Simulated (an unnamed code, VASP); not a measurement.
# What PBE and r²SCAN cost for BSi

The system is a crystal of composition BSi. A run at the r²SCAN level (2 atoms, 13×13×13 k mesh) took 58 s in VASP, with 1 MPI rank on an AMD EPYC (Zen 5).

Starting cell: 2 atoms, space group Fm-3m, edges of 3.052 Å, angles of 60°, 10.05 Å³ per atom. Relaxation of cell and atoms, run with the unnamed code. Settings: plane waves to 420 eV with PAW; a 16×16×16 k mesh; no spin polarisation; PBE. Result: relaxed volume 10.06 Å³/atom, no gap.

Another cell: 2 atoms, space group Fm-3m, edges of 3.092 Å, angles of 60°, 10.45 Å³ per atom. Single point, run with VASP 6.6.1. Settings: plane waves to 550 eV with PAW (B, Si); a 13×13×13 k mesh; no spin polarisation. r²SCAN took 58 s with 1 MPI rank on an AMD EPYC (Zen 5). Result: no gap, pressure −7.6 GPa.

The time of r²SCAN includes a first step with PBE, which took 12 s.

Each step of the r²SCAN run was launched with `mpirun -np 1 vasp_std > vasp.out`.

Times are wall-clock times, each measured once on a shared host, where other jobs can slow it. The results hold for the settings shown, and need not be converged.
